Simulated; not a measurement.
# Mo18S35 at 4 levels of theory: results, times and hardware

The system is a supercell of composition Mo18S35 with a charge of −1 per cell. A run at the HSE06 level (53 atoms, 2×2×1 k mesh) took 21 min, on 8 threads of an Arm Neoverse V1.

Cell: 53 atoms, edges of 9.367, 9.367 and 12.083 Å, angles of 90°, 90° and 120°, 17.32 Å³ per atom. Single points with forces, computed with an electronic-structure code. Settings: a 1×1×1 shifted k mesh; spin-polarised; total moment held. Each one ran with one NVIDIA H100 GPU and 2 threads of an AMD EPYC 7R13 (Zen 3).

| Method | Basis | Gap (eV) | Largest force (eV/Å) | Net moment (μB) | Wall time |
| --- | --- | --- | --- | --- | --- |
| LDA | PAW (an earlier set), 420 eV | 0.15 | 0.422 | 1.00 | 10 s |
| PBE | PAW (an earlier set), 550 eV | 0.24 | 0.027 | 1.00 | 8.6 s |
| r²SCAN | PAW (an earlier set), 500 eV | 0.46 | 0.231 | 1.00 | 15 s |

No ratio to PBE is drawn for r²SCAN, since the runs differ in settings.

Another structure of this composition: 53 atoms, edges of 9.507, 9.507 and 12.324 Å, angles of 90°, 90° and 120°, 18.20 Å³ per atom. Single point with forces, run with an electronic-structure code. Settings: plane waves to 420 eV with PAW; a 2×2×1 k mesh; spin-polarised; total moment held. HSE06 took 21 min on 8 threads of an Arm Neoverse V1. Result: no gap, largest force 0.572 eV/Å, net moment 1.00 μB.

The forces show that the atoms are well away from equilibrium.

The HSE06 run was launched with `dft run input.yaml --threads 8 --pin off --max-ram 49152MiB --backend cpu --events-out ev --progress --plain --runs-dir out`.

Times are wall-clock times, each measured once on a host shared with other jobs, which makes it rough. Other jobs may have used the GPU too. The times of the program are those of a development build of December 2026. With spin, its times can include a search for a lower state. Gaps lie between the cell's highest filled and lowest empty level on the k mesh. The 1×1×1 and 2×2×1 meshes are coarse, and a denser one would cost more. Results belong to these settings; their convergence is not shown here.
